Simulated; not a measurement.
# What PBE and PBE0 cost for CF5NOW

CF5NOW has 9 atoms, and is taken here with a charge of +1 and with spin multiplicity 2. A run at the PBE0-D4/def2-TZVP level (288 basis functions) took 64 s, on 4 threads of an Arm Neoverse V2. Every run below took under five minutes.

Neighbour distances: W–F 1.87 Å, W–N 1.95 Å, C–O 1.17 Å, C–N 1.22 Å. Single points, computed with an electronic-structure code. Settings: def2-TZVP (288 functions); unrestricted; no search from other starts; core potential. Each run used 4 threads of an Arm Neoverse V2.

| Method | Energy (hartree) | Wall time | Notes |
| --- | --- | --- | --- |
| PBE-D4 | −733.97297 | 19 s | started from an earlier run |
| LC-ωPBE | −734.13691 | 63 s | started from an earlier run |
| PBE0-D4 | −733.85013 | 64 s |  |

No ratio to PBE-D4 is drawn for LC-ωPBE or PBE0-D4, because of different settings or a start from an earlier run.

The PBE0-D4 run was launched with `dft run in.yaml --threads 4 --pin off --events-out ev --progress --plain --max-ram 4787MiB`.

Times are wall-clock times, each measured once on a host shared with other jobs, which makes it rough. The times of the program are those of a development build of December 2026. Results belong to these settings; their convergence is not shown here.
